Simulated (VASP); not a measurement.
How long does HSE06 take for Cd2TeS?

The system is a crystal of composition Cd2TeS. A run at the HSE06 level (4 atoms, 4×4×2 k mesh) took 44 min in VASP, with 1 MPI rank on an AMD EPYC (Zen 3).

Cell: 4 atoms, space group P4/mmm, edges of 4.114, 4.114 and 5.770 Å, angles of 90°, 24.41 Å³ per atom. Single points with forces and stress, computed with VASP 6.6.1. Settings: no spin polarisation.

Method  Basis                    k mesh  Gap (eV)  Pressure (GPa)  Wall time  Hardware                      Notes
PBE     PAW (Cd, S, Te), 500 eV  4×4×4   none      1.6             26 s       1 MPI rank, Intel Xeon
r²SCAN  PAW (Cd, S, Te), 550 eV  4×4×2   none      0.2             73 s       1 MPI rank, Intel Xeon        also fields on a grid
HSE06   PAW (Cd, S, Te), 400 eV  4×4×2   none      −0.6            44 min     1 MPI rank, AMD EPYC (Zen 3)

No ratio to PBE is drawn for r²SCAN or HSE06, since the runs differ in hardware or settings. The times of r²SCAN and HSE06 include a first step with PBE, which took 18 s and 27 s.

Starting cell: 4 atoms, space group P4/mmm, edges of 4.131, 4.131 and 5.850 Å, angles of 90°, 24.95 Å³ per atom. Relaxation of cell and atoms, computed with VASP 6.6.1. Settings: plane waves to 550 eV with PAW (Cd, S, Te); a 6×6×4 k mesh; no spin polarisation. r²SCAN took 13 min with 1 MPI rank on an AMD EPYC (Zen 5). Result: relaxed volume 24.50 Å³/atom, no gap.

The time of r²SCAN includes a first relaxation with PBE, which took 1.7 min.

Each step of the HSE06 run was launched with:
    mpirun -np 1 vasp_std > vasp.out

Times are wall-clock times, each measured once on a host shared with other jobs, which makes it rough. The 4×4×2 mesh is coarse, and a denser one would cost more. The results hold for the settings shown, and need not be converged.
